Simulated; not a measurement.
# The cost of calculations on NaSiH2Br

NaSiH2Br has 5 atoms, and is taken here as neutral and with spin multiplicity 3, which need not be its ground state. A run at the PBE0/def2-TZVPD level (153 basis functions) finished in 29 s, on 2 threads of an Intel Xeon at 2.5 GHz (Skylake/Cascade Lake).

Neighbour distances: Si–Br 2.45 Å, Na–Br 2.77 Å, Na–Si 2.74 Å, Si–H 1.51 Å. Single point, run with an electronic-structure code. Settings: def2-TZVPD (153 functions); unrestricted. PBE0 took 29 s on 2 threads of an Intel Xeon at 2.5 GHz (Skylake/Cascade Lake). Result: energy −3026.57152 hartree.

Another geometry was used too. Neighbour distances: Si–Br 2.44 Å, Na–Br 2.87 Å, Na–Si 2.73 Å, Si–H 1.47 Å. Single point, computed with an electronic-structure code. Settings: def2-SVP (75 functions); unrestricted; no search from other starts. r²SCAN-D4 took 5.4 s on 2 threads of an Intel Xeon at 2.5 GHz (Skylake/Cascade Lake). Result: energy −3026.55633 hartree.

The PBE0/def2-TZVPD run was launched with `dft run input.yaml --threads 2 --pin off --max-ram 4350MiB --events-out events.jsonl --progress --plain --runs-dir runs`.

Each time is the wall time of a single run on a host shared with other jobs, which makes it rough. The program was a development build of December 2026, and later builds may differ in speed. Unless noted, its times include a search for a lower state from other starts. Results belong to these settings; their convergence is not shown here.
